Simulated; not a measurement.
# Timings for C2H2FSe: r²SCAN, CCSD(T) and more

C2H2FSe (SMILES FC1=[Se+]C1) has 6 atoms, and is taken here with a charge of +1 and with spin multiplicity 1. A run at the CCSD(T)/def2-TZVP level (153 basis functions) finished in 17 s, on 2 threads of an Arm Neoverse V1. Every run below took under a minute.

Neighbour distances: C–Se 1.76 to 2.11 Å, C–F 1.26 Å, C–C 1.43 Å, C–H 1.10 Å. Single points, computed with an electronic-structure code. Each run used 2 threads of an Arm Neoverse V1.

| Method | Basis | Energy (hartree) | Correlation energy (hartree) | HOMO–LUMO gap (eV) | Wall time | Notes |
| --- | --- | --- | --- | --- | --- | --- |
| PBE0 | def2-TZVPD (189 functions) | −2578.03849 | – | 5.54 | 5.7 s | also forces |
| CCSD(T) | def2-TZVP (153 functions) | −2576.75022 | −0.86717 | – | 17 s | 12 frozen orbitals |

No cost ratio is given, since the runs differ in settings.

Another geometry was used too. Neighbour distances: C–Se 1.75 to 2.04 Å, C–F 1.27 Å, C–C 1.44 Å, C–H 1.09 Å. Single point, computed with an electronic-structure code. Settings: def2-SVP (84 functions); no search from other starts. r²SCAN-D4 took 1.4 s on 2 threads of an Arm Neoverse V1. Result: energy −2577.91228 hartree.

The CCSD(T)/def2-TZVP run was launched with `dft run input.yaml --threads 2 --pin off --max-ram 4350MiB --events-out events.jsonl --progress --plain --runs-dir runs`.

Times are wall-clock times, each measured once on a host shared with other jobs, which makes it rough. The program was a development build of December 2026, and later builds may differ in speed. Unless noted, its times include a search for a lower state from other starts. The results hold for the settings shown, and need not be converged.
